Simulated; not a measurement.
# Pb2O4 at 2 levels of theory: results, times and hardware

Pb2O4 has 6 atoms, and is taken here with a charge of −1 and with spin multiplicity 4, which need not be its ground state. A run at the ωB97/def2-TZVPD level (272 basis functions) needed 95 s, on 4 threads of an Arm Neoverse V1. Every run below took under five minutes.

Neighbour distances: Pb–Pb 3.13 Å, Pb–O 2.15 to 2.50 Å, O–O 1.29 Å. Single point with forces, computed with an electronic-structure code. Settings: def2-mTZVPP (168 functions); restricted open-shell; no search from other starts; core potential. LDA took 3.3 s on 4 threads of an Arm Neoverse V1. Result: energy −684.09517 hartree.

Another geometry was used too. Neighbour distances: Pb–Pb 3.29 Å, Pb–O 2.26 to 2.62 Å, O–O 1.35 Å. The geometry need not be a minimum. Single point with forces, computed with an electronic-structure code. Settings: def2-TZVPD (272 functions); restricted open-shell; no search from other starts; core potential. ωB97 took 95 s on 4 threads of an Arm Neoverse V1. Result: energy −686.67677 hartree.

The ωB97/def2-TZVPD run was launched with `dft run in.yaml --threads 4 --pin off --events-out ev --progress --plain --max-ram 4787MiB`.

Each time is the wall time of a single run on a shared host, where other jobs can slow it. The times of the program are those of a development build of December 2026. Results belong to these settings; their convergence is not shown here.
